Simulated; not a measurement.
# The cost of calculations on Rb5

Rb5 has 5 atoms, and is taken here as neutral and with spin multiplicity 2. A run at the CCSD(T)/def2-SVP level (120 basis functions) needed 36 s, on 4 threads of an AMD EPYC 9R45 (Zen 5), building on an earlier run. Every run below took under a minute.

Neighbour distances: Rb–Rb 4.59 to 5.31 Å. Single points, run with an electronic-structure code. Settings: unrestricted; no search from other starts. Each run used 4 threads of an AMD EPYC 9R45 (Zen 5).

| Method | Basis | Energy (hartree) | Correlation energy (hartree) | Dipole (D) | Wall time | Notes |
| --- | --- | --- | --- | --- | --- | --- |
| PBE | def2-TZVP (165 functions) | −120.46944 | – | 1.88 | 8.5 s | core potential; started from an earlier run; also forces |
| r²SCAN | def2-TZVP (165 functions) | −120.52738 | – | – | 5.5 s | core potential; started from an earlier run |
| HF | STO-3G (110 functions) | −14538.03973 | – | – | 0.85 s |  |
| CAM-B3LYP | def2-TZVP (165 functions) | −120.33633 | – | – | 8.0 s | core potential; started from an earlier run |
| PBE0 | def2-TZVP (165 functions) | −120.46015 | – | – | 6.5 s | core potential; started from an earlier run |
| ωB97M-V | def2-TZVP (165 functions) | −120.16013 | – | – | 26 s | core potential; started from an earlier run |
| PBE-QIDH | def2-TZVP (165 functions) | −120.11413 | – | – | 4.6 s | no frozen orbitals; core potential; started from an earlier run |
| MP2 | def2-TZVP (165 functions) | −119.38113 | −0.36742 | – | 1.8 s | no frozen orbitals; core potential; started from an earlier run |
| CCSD(T) | def2-SVP (120 functions) | −119.35711 | −0.34709 | – | 36 s | no frozen orbitals; core potential; started from an earlier run |

No ratio to PBE/def2-TZVP is drawn for the higher levels, since the runs differ in settings. ⟨S²⟩ of the unrestricted determinant reaches 2.60, against 0.75 for a pure spin state. The T1 diagnostic reaches 0.054, so coupled cluster is less dependable here than usual.

The CCSD(T)/def2-SVP run was launched with `dft run in.yaml --threads 4 --pin off --events-out ev --progress --plain --max-ram 4787MiB`.

Times are wall-clock times, each measured once on a shared host, where other jobs can slow it. The times of the program are those of a development build of December 2026. Results belong to these settings; their convergence is not shown here.
